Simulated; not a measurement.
# C3H5GaMg at 2 levels of theory: results, times and hardware

C3H5GaMg has 10 atoms, and is taken here as neutral and with spin multiplicity 1. A run at the r²SCAN-D4/def2-SVP level (117 basis functions) needed 5.1 s, on 2 threads of an Intel Xeon at 2.5 GHz (Skylake/Cascade Lake). Every run below took under ten seconds.

Neighbour distances include: Ga–C 2.08 Å, Mg–C 2.12 to 2.48 Å, C–C 1.34 to 1.47 Å, Mg–H 1.66 Å. Single points, run with an electronic-structure code. Each one ran with 2 threads of an Intel Xeon at 2.5 GHz (Skylake/Cascade Lake).
- r²SCAN-D4 (def2-SVP, 117 functions; no search from other starts): 5.1 s; energy −2241.67094 hartree, HOMO–LUMO gap 2.71 eV
- HF (STO-3G, 47 functions): 6.9 s; energy −2212.95781 hartree

No ratio is drawn from the two times, since the runs differ in settings.

The r²SCAN-D4/def2-SVP run was launched with `dft run input.yaml --threads 2 --pin off --max-ram 4350MiB --events-out events.jsonl --progress --plain --runs-dir runs`.

Each time is the wall time of a single run on a host shared with other jobs, which makes it rough. The times of the program are those of a development build of December 2026. Unless noted, its times include a search for a lower state from other starts. The results hold for the settings shown, and need not be converged.
